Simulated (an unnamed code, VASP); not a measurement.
# CaNH at 8 levels of theory: results, times and hardware

The system is a crystal of composition CaNH. A run at the G₀W₀@PBE level (3 atoms, 6×6×6 k mesh) finished in 11 min in the unnamed code, on 2 threads of an Arm Neoverse V2.

Cell: 3 atoms, space group I4mm, edges of 3.769 Å, angles of 124.3°, 124.3° and 82.7°, 11.70 Å³ per atom. Single points, run with the unnamed code. Settings: no spin polarisation. Each one ran with 2 threads of an Arm Neoverse V2.

| Method | Basis | k mesh | Gap (eV) | Pressure (GPa) | Largest force (eV/Å) | Wall time | Notes |
| --- | --- | --- | --- | --- | --- | --- | --- |
| PBE | PAW, 420 eV | 10×10×10 | 2.27 | 1.8 | 0.274 | 2.7 s | also forces, stress and bands on a path |
| r²SCAN | PAW, 500 eV | 10×10×10 | 2.76 | 0.0 | 0.004 | 5.5 s | also forces, stress and bands on a path |
| HSE06 | PAW, 420 eV | 8×8×8 | 3.47 | 0.1 | 0.125 | 64 s | also forces, stress and bands on a path |
| PBE0 | PAW, 420 eV | 8×8×8 | 4.18 | 0.0 | 0.124 | 63 s | also forces, stress and bands on a path |
| G₀W₀@HSE06 | PAW, 420 eV | 6×6×6 | 4.18 | – | – | 2.7 min | 132 empty bands; screening to 140 eV; contour deformation |
| G₀W₀@LDA | PAW, 420 eV | 6×6×6 | 3.49 | – | – | 1.8 min | 132 empty bands; screening to 140 eV; contour deformation |
| G₀W₀@PBE | PAW, 420 eV | 6×6×6 | 3.61 | – | – | 11 min | 260 empty bands; screening to 220 eV; contour deformation |

No ratio to PBE is drawn for the higher levels, since the runs differ in settings. The 4.18 eV of G₀W₀@HSE06 is a quasiparticle gap; its starting point has 3.48 eV.

Starting cell: 3 atoms, space group I4mm, edges of 3.779 Å, angles of 124.4°, 124.4° and 82.6°, 11.78 Å³ per atom. Relaxation of cell and atoms, computed with VASP 6.6.1. Settings: plane waves to 600 eV with PAW (Ca_sv, H, N); an 11×11×11 k mesh; no spin polarisation; r²SCAN-D4. Result: relaxed volume 11.68 Å³/atom, gap 2.74 eV.

Starting cell: 3 atoms, space group I4mm, edges of 3.769 Å, angles of 124.3°, 124.3° and 82.7°, 11.70 Å³ per atom. Relaxation of cell and atoms, run with the unnamed code. Settings: plane waves to 420 eV with PAW; a 6×6×6 k mesh; no spin polarisation. HSE06 took 66 s on 2 threads of an Arm Neoverse V2. Result: relaxed volume 11.74 Å³/atom, gap 3.46 eV.

The G₀W₀@PBE run was launched with `dft run input.yaml --threads 2 --pin off --max-ram 2211MiB --backend cpu --events-out ev --progress --plain --runs-dir out`.

Each time is the wall time of a single run on a shared host, where other jobs can slow it. The unnamed code was a development build of December 2026, and later builds may differ in speed. Gaps are read on the k mesh, which can miss the band edges. Results belong to these settings; their convergence is not shown here.
